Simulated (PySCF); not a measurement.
# The cost of calculations on C5H8PS

C5H8PS (SMILES C=C=P(C)([S-])C=C) has 15 atoms, and is taken here with a charge of −1 and with spin multiplicity 1. A run at the PBE0-D3(BJ)/ma-def2-SVP level (174 basis functions) finished in 18 s in PySCF, on 1 thread of an Intel Xeon at 2.5 GHz. Every run below took under a minute.

Neighbour distances: P–S 1.99 Å, C–P 1.78 to 1.86 Å, C–C 1.32 to 1.33 Å, C–H 1.08 to 1.09 Å. Single points, run with PySCF 2.14.0 (with in-house routines). Settings: density fitting. Each one ran with 1 thread of an Intel Xeon at 2.5 GHz.
- B97-2 (6-31G, 87 functions): 7.9 s; energy −934.65680 hartree, HOMO–LUMO gap 3.79 eV
- PBE0-D3(BJ) (ma-def2-SVP, 174 functions): 18 s; energy −934.00986 hartree, HOMO–LUMO gap 4.00 eV
- ωB97X-D3(BJ) (ma-def2-SVP, 174 functions): 26 s; energy −934.64314 hartree, HOMO–LUMO gap 7.67 eV

No ratio to B97-2/6-31G is drawn for PBE0-D3(BJ)/ma-def2-SVP or ωB97X-D3(BJ)/ma-def2-SVP, since the runs differ in settings. The highest filled level lies above zero in at least one run, where the extra charge is then held only by the finite basis.

Each time is the wall time of a single run on a shared host, where other jobs can slow it. Results belong to these settings; their convergence is not shown here.
